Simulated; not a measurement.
# CH3Cl2Ga: results and run times by method

CH3Cl2Ga has 7 atoms, and is taken here as neutral and with spin multiplicity 1. A run at the r²SCAN-D4/def2-SVP level (97 basis functions) needed 2.5 s, on 1 thread of an Intel Xeon at 2.7 GHz. Every run below took under ten seconds.

Neighbour distances: Ga–Cl 2.59 to 2.61 Å, Ga–C 2.21 Å, C–Cl 1.81 to 1.82 Å, C–H 1.09 Å. No bond of normal length joins CHCl2Ga, H and H, which come within 0.81 Å. Single points, run with an electronic-structure code. Each run used 1 thread of an Intel Xeon at 2.7 GHz.
- r²SCAN-D4 (def2-SVP, 97 functions; no search from other starts): 2.5 s; energy −2884.43734 hartree, HOMO–LUMO gap 4.19 eV
- HF (STO-3G, 44 functions): 2.6 s; energy −2849.02654 hartree

No ratio is drawn from the two times, since the runs differ in settings.

The r²SCAN-D4/def2-SVP run was launched with `dft run input.yaml --threads 1 --pin off --max-ram 2610MiB --events-out events.jsonl --progress --plain --runs-dir runs`.

Times are wall-clock times, each measured once on a shared host, where other jobs can slow it. The times of the program are those of a development build of December 2026. Unless noted, its times include a search for a lower state from other starts. The results hold for the settings shown, and need not be converged.
